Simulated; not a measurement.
# Timings for K3YF6: PBE and r²SCAN

The system is a crystal of composition K3YF6. A run at the r²SCAN level (20 atoms, 5×4×3 k mesh) took 2.9 min, on 1 thread of an Arm Neoverse V1. Every run below took under five minutes.

Cell: 20 atoms, space group P2_1/c, edges of 6.282, 6.567 and 10.779 Å, angles of 90°, 124.2° and 90°, 18.40 Å³ per atom. Single points with forces and stress, computed with an electronic-structure code. Settings: no spin polarisation.

| Method | Basis | k mesh | Gap (eV) | Pressure (GPa) | Largest force (eV/Å) | Wall time | Hardware | Notes |
| --- | --- | --- | --- | --- | --- | --- | --- | --- |
| PBE | PAW, 420 eV | 4×4×2 | 6.73 | 2.0 | 0.054 | 30 s | 4 threads, Intel Xeon at 2.5 GHz (Skylake/Cascade Lake) |  |
| r²SCAN | PAW, 500 eV | 5×4×3 | 7.44 | 0.1 | 0.024 | 2.9 min | 1 thread, Arm Neoverse V1 | also populations and field gradients |

No cost ratio is given, since the runs differ in hardware and settings.

The r²SCAN run was launched with `dft run input.yaml --threads 1 --pin off --max-ram 2560MiB --backend cpu --events-out ev --progress --plain --runs-dir out`.

Each time is the wall time of a single run on a host shared with other jobs, which makes it rough. The times of the program are those of a development build of December 2026. Gaps are read on the k mesh, which can miss the band edges. The results hold for the settings shown, and need not be converged.
